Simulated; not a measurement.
What PBE and CCSDT(Q) cost for GaAlCl

GaAlCl has 3 atoms, and is taken here with a charge of +1 and with spin multiplicity 5, which need not be its ground state. A run at the CCSDT(Q)/cc-pVTZ level (111 basis functions) finished in 41 s, on one NVIDIA H100 GPU and 2 threads of an AMD EPYC 7R13 (Zen 3). Every run below took under a minute.

Neighbour distances: Ga–Al 2.32 Å, Al–Cl 2.09 Å. Single points, computed with an electronic-structure code. Settings: cc-pVTZ (111 functions); unrestricted.

Method    Energy (hartree)  Correlation energy (hartree)  Wall time  Hardware                                            Notes
PBE       −2626.48949       –                             22 s       1 × NVIDIA H100 + 2 threads, AMD EPYC 7R13 (Zen 3)
r²SCAN    −2627.03679       –                             21 s       1 × NVIDIA H100 + 2 threads, AMD EPYC 7R13 (Zen 3)
HF        −2624.36969       –                             12 s       1 thread, AMD EPYC 7R13 (Zen 3)
B3LYP     −2627.17268       –                             12 s       1 × NVIDIA H100 + 2 threads, AMD EPYC 7R13 (Zen 3)
PBE0      −2626.58055       –                             14 s       1 × NVIDIA H100 + 2 threads, AMD EPYC 7R13 (Zen 3)
ωB97M-V   −2626.93194       –                             9.0 s      1 × NVIDIA H100 + 2 threads, AMD EPYC 7R13 (Zen 3)
B2PLYP    −2626.43231       –                             12 s       1 × NVIDIA H100 + 2 threads, AMD EPYC 7R13 (Zen 3)  24 frozen orbitals
RPA@PBE   −2624.80192       −0.51967                      18 s       1 × NVIDIA H100 + 2 threads, AMD EPYC 7R13 (Zen 3)  24 frozen orbitals
CCSD(T)   −2624.64159       −0.27191                      19 s       1 × NVIDIA H100 + 2 threads, AMD EPYC 7R13 (Zen 3)  24 frozen orbitals
CCSDT(Q)  −2624.64377       −0.27408                      41 s       1 × NVIDIA H100 + 2 threads, AMD EPYC 7R13 (Zen 3)  24 frozen orbitals

No ratio to PBE is drawn for the higher levels, because of searches for a lower state. CCSDT(Q) lies 2.18 millihartree below CCSD(T).

The CCSDT(Q) run was launched with:
    dft run in.yaml --threads 2 --pin off --events-out ev --progress --plain --max-ram 24576MiB --backend cuda --devices 0, --max-vram 18GiB

Times are wall-clock times, each measured once on a shared host, where other jobs can slow it. Other jobs may have used the GPU too. The times of the program are those of a development build of December 2026. Unless noted, its times include a search for a lower state from other starts. Results belong to these settings; their convergence is not shown here.
